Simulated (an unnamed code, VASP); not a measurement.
# FeOCl at 3 levels of theory: results, times and hardware

The system is a crystal of composition FeOCl. A run at the HSE06 level (6 atoms, 4×3×2 k mesh) finished in 81 min in VASP, with 1 MPI rank on an Intel Xeon Platinum 8375C (Ice Lake).

Cell: 6 atoms, space group Pmmn, edges of 3.300, 3.750 and 7.650 Å, angles of 90°, 15.78 Å³ per atom. Single points with forces, stress, populations and fields on a grid, run with VASP 6.6.1. Settings: spin-polarised.
- PBE+U (plane waves to 600 eV with PAW (Cl, Fe, O); 6×5×3 mesh; U = 2 eV on Fe): 2.0 min with 1 MPI rank on an Intel Xeon 6975P-C (Granite Rapids); no gap, pressure 12.6 GPa, largest force 1.494 eV/Å, net moment 9.51 μB
- r²SCAN (plane waves to 660 eV with PAW (Cl, Fe, O); 6×5×3 mesh; total moment held): 8.1 min with 1 MPI rank on an Intel Xeon; pressure 11.6 GPa, largest force 1.497 eV/Å, net moment 10.00 μB
- HSE06 (plane waves to 450 eV with PAW (Cl, Fe, O); 4×3×2 mesh; PRECFOCK = Fast): 81 min with 1 MPI rank on an Intel Xeon Platinum 8375C (Ice Lake); gap 2.41 eV, largest force 1.605 eV/Å, net moment 0.00 μB

No ratio to PBE+U is drawn for r²SCAN or HSE06, since the runs differ in hardware and settings. The forces show that the atoms are well away from equilibrium. The times of r²SCAN and HSE06 include a first step with PBE, which took 2.5 min and 1.7 min.

Starting cell: 6 atoms, space group Pmmn, edges of 3.741, 7.930 and 3.292 Å, angles of 90°, 16.27 Å³ per atom. Relaxation of cell and atoms, computed with the unnamed code. Further output: fields on a grid. Settings: plane waves to 500 eV with PAW; a 5×3×6 k mesh; no spin polarisation; r²SCAN. Result: relaxed volume 14.78 Å³/atom, no gap.

Each step of the HSE06 run was launched with `mpirun -np 1 vasp_std > vasp.out`.

Times are wall-clock times, each measured once on a shared host, where other jobs can slow it. Gaps are read on the k mesh, which can miss the band edges. The results hold for the settings shown, and need not be converged.
